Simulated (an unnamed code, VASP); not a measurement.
# K2ZnS2: PBEsol and r²SCAN

The system is a crystal of composition K2ZnS2. A relaxation of cell and atoms at the r²SCAN+rVV10 level (5 atoms, 8×8×8 k mesh) needed 2.3 min in the unnamed code, on 2 threads of an Arm Neoverse V1.

Starting cell: 5 atoms, space group Immm, edges of 7.360 Å, angles of 151.3°, 131.8° and 57.1°, 28.40 Å³ per atom. Relaxation of cell and atoms, run with the unnamed code. Settings: plane waves to 500 eV with PAW; an 8×8×8 k mesh; no spin polarisation. r²SCAN+rVV10 took 2.3 min on 2 threads of an Arm Neoverse V1. Result: relaxed volume 28.55 Å³/atom, gap 0.91 eV.

The cell is the same as at the start above. Single point with forces and stress, computed with VASP 6.6.1. Settings: plane waves to 500 eV with PAW (K_sv, S, Zn); a 6×6×6 k mesh; no spin polarisation; PBEsol. Result: gap 0.75 eV, pressure 0.1 GPa, largest force 0.008 eV/Å.

The r²SCAN+rVV10 run was launched with `dft run input.yaml --threads 2 --pin off --max-ram 2211MiB --backend cpu --events-out ev --progress --plain --runs-dir out`.

Each time is the wall time of a single run on a host shared with other jobs, which makes it rough. The unnamed code was a development build of December 2026, and later builds may differ in speed. Gaps are read on the k mesh, which can miss the band edges. The results hold for the settings shown, and need not be converged.
